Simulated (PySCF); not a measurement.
C5H2F6 at 2 levels of theory: results, times and hardware

C5H2F6 (SMILES C#CC(C(F)(F)F)C(F)(F)F) has 13 atoms, and is taken here as neutral and with spin multiplicity 1. An NMR calculation at the PBE0/pcSseg-1 level (197 basis functions) took 66 s in PySCF, on 1 thread of an Intel Xeon at 2.5 GHz. Every run below took under five minutes.

Neighbour distances: C–F 1.33 to 1.34 Å, C–C 1.20 to 1.54 Å, C–H 1.05 to 1.10 Å. NMR calculations, computed with PySCF 2.14.0 (with in-house routines). Settings: density fitting.

Method  Basis                     Mean C shielding (ppm)  Mean H shielding (ppm)  HOMO–LUMO gap (eV)  Wall time  Hardware                                              Notes
BP86    def2-SVP (164 functions)  102.1                   28.69                   6.76                18 s       1 thread, Intel Xeon Platinum 8581C (Emerald Rapids)  continuum solvent, dimethylsulfoxide; also field gradients
PBE0    pcSseg-1 (197 functions)  93.1                    28.86                   9.05                66 s       1 thread, Intel Xeon at 2.5 GHz

No ratio is drawn from the two times, since the runs differ in hardware and settings.

Each time is the wall time of a single run on a shared host, where other jobs can slow it. The results hold for the settings shown, and need not be converged.
